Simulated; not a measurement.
# Timings for C2H5B2Na: HF and r²SCAN

C2H5B2Na has 10 atoms, and is taken here as neutral and with spin multiplicity 1. A run at the r²SCAN-D4/def2-SVP level (96 basis functions) needed 2.1 s, on 2 threads of an Arm Neoverse V1. Every run below took under ten seconds.

Neighbour distances include: Na–C 2.58 to 2.86 Å, Na–B 2.54 to 2.63 Å, B–C 1.41 to 1.68 Å, B–B 1.72 Å. Single points, run with an electronic-structure code. Each run used 2 threads of an Arm Neoverse V1.

| Method | Basis | Energy (hartree) | Wall time | Notes |
| --- | --- | --- | --- | --- |
| r²SCAN-D4 | def2-SVP (96 functions) | −290.81991 | 2.1 s | no search from other starts |
| HF | STO-3G (34 functions) | −286.09943 | 0.14 s |  |

No cost ratio is given, since the runs differ in settings.

The r²SCAN-D4/def2-SVP run was launched with `dft run input.yaml --threads 2 --pin off --max-ram 4350MiB --events-out events.jsonl --progress --plain --runs-dir runs`.

Each time is the wall time of a single run on a host shared with other jobs, which makes it rough. The times of the program are those of a development build of December 2026. Unless noted, its times include a search for a lower state from other starts. Results belong to these settings; their convergence is not shown here.
